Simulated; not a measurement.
# How long does HSE06 take for Be3CdS4?

The system is a crystal of composition Be3CdS4. A run at the HSE06 level (8 atoms, 4×4×4 k mesh) finished in 1.9 min, on 4 threads of an Arm Neoverse V2. Every run below took under five minutes.

Cell: 8 atoms, space group Cm, edges of 6.962, 6.962 and 6.329 Å, angles of 115.7°, 115.7° and 29.7°, 16.99 Å³ per atom. Single points with forces, stress and bands on a path, computed with an electronic-structure code. Settings: no spin polarisation. Hardware for each run: 4 threads of an Arm Neoverse V2.
- PBE (plane waves to 420 eV with PAW; 8×8×4 mesh): 9.7 s; gap 2.98 eV, pressure 0.8 GPa, largest force 0.137 eV/Å
- r²SCAN (plane waves to 500 eV with PAW; 8×8×4 mesh; also fields on a grid): 20 s; gap 3.49 eV, pressure 0.0 GPa, largest force 0.004 eV/Å
- HSE06 (plane waves to 420 eV with PAW; 4×4×4 mesh): 1.9 min; gap 4.07 eV, pressure −0.5 GPa, largest force 0.054 eV/Å
- PBE0 (plane waves to 420 eV with PAW; 4×4×4 mesh; also fields on a grid): 1.9 min; gap 4.79 eV, pressure −0.5 GPa, largest force 0.042 eV/Å

No ratio to PBE is drawn for r²SCAN, HSE06 or PBE0, since the runs differ in settings.

Starting cell: 8 atoms, space group Cm, edges of 6.980, 6.980 and 6.352 Å, angles of 115.8°, 115.8° and 29.7°, 17.14 Å³ per atom. Relaxation of cell and atoms, computed with an electronic-structure code. Settings: plane waves to 500 eV with PAW; a 6×6×4 k mesh; no spin polarisation. r²SCAN took 39 s on 4 threads of an Arm Neoverse V2. Result: relaxed volume 16.99 Å³/atom, gap 3.48 eV.

The HSE06 run was launched with `dft run input.yaml --threads 4 --pin off --max-ram 5529MiB --backend cpu --events-out ev --progress --plain --runs-dir out`.

Each time is the wall time of a single run on a shared host, where other jobs can slow it. The times of the program are those of a development build of December 2026. Gaps are read on the k mesh, which can miss the band edges. Results belong to these settings; their convergence is not shown here.
